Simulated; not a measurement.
Ti14CuSi32 at 3 levels of theory: results, times and hardware

The system is a supercell of composition Ti14CuSi32. A run at the r²SCAN level (47 atoms, 2×2×2 k mesh) took 56 s, on 8 threads of an Intel Xeon Platinum 8259CL (Cascade Lake).

Cell: 47 atoms, edges of 9.568, 9.568 and 9.814 Å, angles of 104.3°, 104.3° and 119.7°, 14.48 Å³ per atom. Single points with forces, computed with an electronic-structure code. Settings: a 2×2×2 k mesh; no spin polarisation. Each one ran with 8 threads of an Intel Xeon Platinum 8259CL (Cascade Lake).

Method  Basis                         Gap (eV)  Largest force (eV/Å)  Wall time
LDA     PAW (an earlier set), 420 eV  none      0.129                 27 s
PBEsol  PAW (an earlier set), 420 eV  none      0.066                 30 s
r²SCAN  PAW (an earlier set), 500 eV  none      0.103                 56 s

No ratio to LDA is drawn for r²SCAN, since the runs differ in settings.

The r²SCAN run was launched with:
    dft run input.yaml --threads 8 --pin off --max-ram 19783MiB --backend cpu --events-out ev --progress --plain --runs-dir out

Times are wall-clock times, each measured once on a host shared with other jobs, which makes it rough. The times of the program are those of a development build of December 2026. The results hold for the settings shown, and need not be converged.
